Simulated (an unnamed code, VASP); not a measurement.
# BaPdP at 2 levels of theory: results, times and hardware

The system is a crystal of composition BaPdP. A relaxation of cell and atoms at the r²SCAN+rVV10 level (6 atoms, 6×6×4 k mesh) finished in 2.2 min in the unnamed code, on 2 threads of an Arm Neoverse V2.

Starting cell: 6 atoms, space group P4/nmm, edges of 4.608, 4.608 and 6.744 Å, angles of 90°, 23.87 Å³ per atom. Relaxation of cell and atoms, run with the unnamed code. Settings: plane waves to 500 eV with PAW; a 6×6×4 k mesh; no spin polarisation. r²SCAN+rVV10 took 2.2 min on 2 threads of an Arm Neoverse V2. Result: relaxed volume 24.02 Å³/atom, no gap.

The cell is the same as at the start above. Single point with forces and stress, computed with VASP 6.6.1. Settings: plane waves to 500 eV with PAW (Ba_sv, P, Pd); a 6×6×4 k mesh; no spin polarisation; PBEsol with 1 MPI rank on an Intel Xeon. Result: no gap, pressure 0.7 GPa, largest force 0.167 eV/Å.

The r²SCAN+rVV10 run was launched with `dft run input.yaml --threads 2 --pin off --max-ram 2211MiB --backend cpu --events-out ev --progress --plain --runs-dir out`.

Times are wall-clock times, each measured once on a shared host, where other jobs can slow it. The unnamed code was a development build of December 2026, and later builds may differ in speed. Results belong to these settings; their convergence is not shown here.
